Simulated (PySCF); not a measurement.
# Timings for C5H5: BP86 and PBE0

C5H5 (SMILES [C-]#CCC=C) has 10 atoms, and is taken here with a charge of −1 and with spin multiplicity 1. An NMR calculation at the PBE0/pcSseg-1 level (110 basis functions) needed 7.2 s in PySCF, on 1 thread of an Arm Neoverse V2. Every run below took under a minute.

Neighbour distances: C–C 1.22 to 1.51 Å, C–H 1.08 to 1.10 Å. NMR calculations, run with PySCF 2.14.0 (with in-house routines). Settings: density fitting. Each run used 1 thread of an Arm Neoverse V2.
- BP86 (6-311+G(2d,p), 165 functions): 17 s; mean C shielding 76.9 ppm, mean H shielding 27.37 ppm, HOMO–LUMO gap 2.66 eV
- PBE0 (pcSseg-1, 110 functions; also field gradients and a triplet excitation): 7.2 s; mean C shielding 73.6 ppm, mean H shielding 27.40 ppm, HOMO–LUMO gap 4.79 eV

No ratio is drawn from the two times, since the runs differ in settings.

Each time is the wall time of a single run on a shared host, where other jobs can slow it. Results belong to these settings; their convergence is not shown here.
